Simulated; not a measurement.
# B2SiH2OF: results and run times by method

B2SiH2OF (SMILES FB[B]O[SiH]) has 7 atoms, and is taken here as neutral and with spin multiplicity 2. A run at the r²SCAN-D4/def2-SVP level (84 basis functions) finished in 7.8 s, on 1 thread of an Arm Neoverse N1. Every run below took under ten seconds.

Neighbour distances include: Si–O 1.67 Å, B–F 1.36 Å, B–O 1.25 Å, B–B 1.57 Å. Single points, computed with an electronic-structure code. Settings: unrestricted. Hardware for each run: 1 thread of an Arm Neoverse N1.

| Method | Basis | Energy (hartree) | Wall time | Notes |
| --- | --- | --- | --- | --- |
| r²SCAN-D4 | def2-SVP (84 functions) | −515.05897 | 7.8 s | no search from other starts |
| HF | STO-3G (31 functions) | −507.39248 | 0.79 s |  |

No ratio is drawn from the two times, since the runs differ in settings.

The r²SCAN-D4/def2-SVP run was launched with `dft run input.yaml --threads 1 --pin off --max-ram 2610MiB --events-out events.jsonl --progress --plain --runs-dir runs`.

Each time is the wall time of a single run on a host shared with other jobs, which makes it rough. The program was a development build of December 2026, and later builds may differ in speed. Unless noted, its times include a search for a lower state from other starts. Results belong to these settings; their convergence is not shown here.
